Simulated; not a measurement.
# CH4F3GaO: results and run times by method

CH4F3GaO (SMILES C[OH+][Ga-]([F])([F])[F]) has 10 atoms, and is taken here as neutral and with spin multiplicity 1. A run at the CCSD(T)/def2-TZVPP level (259 basis functions) needed 6.8 min, on 4 threads of an Arm Neoverse V2. Every run below took under ten minutes.

Neighbour distances include: Ga–F 1.74 to 1.76 Å, Ga–O 2.02 Å, C–O 1.44 Å, O–H 0.96 Å. Single points, run with an electronic-structure code. Hardware for each run: 4 threads of an Arm Neoverse V2.

| Method | Basis | Energy (hartree) | Correlation energy (hartree) | HOMO–LUMO gap (eV) | Dipole (D) | Wall time | Notes |
| --- | --- | --- | --- | --- | --- | --- | --- |
| LDA | def2-TZVPP (259 functions) | −2334.60804 | – | 6.65 | – | 1.7 s |  |
| revPBE-D4 | def2-TZVPP (259 functions) | −2340.18439 | – | 6.75 | – | 2.0 s |  |
| B97M-V | def2-TZVPP (259 functions) | −2339.95324 | – | 7.50 | – | 9.0 s |  |
| r²SCAN-D4 | def2-TZVPP (259 functions) | −2340.26831 | – | 7.65 | 5.66 | 4.9 s | also forces |
| HSE06-D4 | def2-TZVPP (259 functions) | −2339.77374 | – | 8.93 | – | 3.4 s |  |
| PBE0-D4 | def2-TZVPP (259 functions) | −2339.79224 | – | 9.72 | – | 3.1 s |  |
| ωB97X-V | def2-TZVPP (259 functions) | −2340.14424 | – | 14.35 | – | 8.5 s |  |
| B2PLYP | def2-TZVPP (259 functions) | −2339.85801 | – | – | – | 6.0 s | 14 frozen orbitals |
| MP2 | def2-QZVPP (494 functions) | −2338.78227 | −1.74990 | – | – | 31 s | 14 frozen orbitals |
| RPA@PBE | def2-TZVPP (259 functions) | −2338.99201 | −2.11743 | – | – | 5.5 s | 14 frozen orbitals |
| CCSD(T) | def2-TZVPP (259 functions) | −2338.42293 | −1.45146 | – | – | 6.8 min | 14 frozen orbitals |

At the same numerical settings on the same kind of machine, B2PLYP/def2-TZVPP took about 3.6 times as long as LDA/def2-TZVPP, RPA@PBE/def2-TZVPP about 3.3 times and CCSD(T)/def2-TZVPP about 240 times. No ratio to LDA/def2-TZVPP is drawn for r²SCAN-D4/def2-TZVPP or MP2/def2-QZVPP, since the runs differ in settings.

The CCSD(T)/def2-TZVPP run was launched with `dft run in.yaml --threads 4 --pin off --events-out ev --progress --plain --max-ram 11315MiB`.

Each time is the wall time of a single run on a host shared with other jobs, which makes it rough. The times of the program are those of a development build of December 2026. Unless noted, its times include a search for a lower state from other starts. The results hold for the settings shown, and need not be converged.
